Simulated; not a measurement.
# CH6BClGeSi: results and run times by method

CH6BClGeSi (SMILES ClB1C[SiH]1[GeH3]) has 11 atoms, and is taken here as neutral and with spin multiplicity 1. A run at the CCSD(T)/def2-TZVPP level (278 basis functions) took 3.3 min, on 4 threads of an Intel Xeon Platinum 8259CL (Cascade Lake). Every run below took under five minutes.

Neighbour distances include: Ge–Si 2.37 Å, B–Cl 1.72 Å, Si–C 1.96 Å, B–Si 1.93 Å. Single points, computed with an electronic-structure code. Each one ran with 4 threads of an Intel Xeon Platinum 8259CL (Cascade Lake).

| Method | Basis | Energy (hartree) | Correlation energy (hartree) | HOMO–LUMO gap (eV) | Dipole (D) | Wall time | Notes |
| --- | --- | --- | --- | --- | --- | --- | --- |
| PBE-D4 | def2-TZVPP (278 functions) | −2892.54928 | – | 2.92 | 1.10 | 3.6 s | also forces |
| r²SCAN-D4 | def2-TZVPP (278 functions) | −2893.18852 | – | 3.34 | 1.17 | 6.5 s | also forces |
| B3LYP-D4 | def2-TZVPP (278 functions) | −2893.39635 | – | 4.54 | 1.17 | 8.0 s | also forces |
| PBE0-D4 | def2-TZVPP (278 functions) | −2892.68099 | – | 4.87 | – | 5.5 s |  |
| ωB97X-V | def2-TZVPP (278 functions) | −2892.96904 | – | 9.24 | – | 13 s |  |
| B2PLYP | def2-TZVPP (278 functions) | −2892.60109 | – | – | – | 8.0 s | 21 frozen orbitals |
| MP2 | def2-QZVPP (523 functions) | −2891.07553 | −1.14526 | – | – | 36 s | 21 frozen orbitals |
| CCSD(T) | def2-TZVPP (278 functions) | −2890.79554 | −0.93131 | – | – | 3.3 min | 21 frozen orbitals |

With matching settings and hardware, r²SCAN-D4/def2-TZVPP took about 1.8 times as long as PBE-D4/def2-TZVPP, and B3LYP-D4/def2-TZVPP about 2.2 times. No ratio to PBE-D4/def2-TZVPP is drawn for the other higher levels, since the runs differ in settings.

The CCSD(T)/def2-TZVPP run was launched with `dft run in.yaml --threads 4 --pin off --events-out ev --progress --plain --max-ram 10444MiB`.

Times are wall-clock times, each measured once on a shared host, where other jobs can slow it. The times of the program are those of a development build of December 2026. Unless noted, its times include a search for a lower state from other starts. The results hold for the settings shown, and need not be converged.
